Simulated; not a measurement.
# The cost of calculations on C5H2BrN3

C5H2BrN3 (SMILES N#Cc1ccnnc1Br) has 11 atoms, and is taken here as neutral and with spin multiplicity 1. A run at the r²SCAN-D4/def2-SVP level (154 basis functions) took 4.5 s, on 2 threads of an Intel Xeon at 2.7 GHz. Every run below took under ten seconds.

Neighbour distances include: C–Br 1.89 Å, N–N 1.29 Å, C–N 1.14 to 1.32 Å, C–C 1.39 to 1.41 Å. Single points, run with an electronic-structure code. Each run used 2 threads of an Intel Xeon at 2.7 GHz.
- r²SCAN-D4 (def2-SVP, 154 functions; no search from other starts): 4.5 s; energy −2929.29221 hartree, HOMO–LUMO gap 2.49 eV
- HF (STO-3G, 60 functions): 0.85 s; energy −2893.99110 hartree

No cost ratio is given, since the runs differ in settings.

The r²SCAN-D4/def2-SVP run was launched with `dft run input.yaml --threads 2 --pin off --max-ram 5220MiB --events-out events.jsonl --progress --plain --runs-dir runs`.

Times are wall-clock times, each measured once on a shared host, where other jobs can slow it. The program was a development build of December 2026, and later builds may differ in speed. Unless noted, its times include a search for a lower state from other starts. The results hold for the settings shown, and need not be converged.
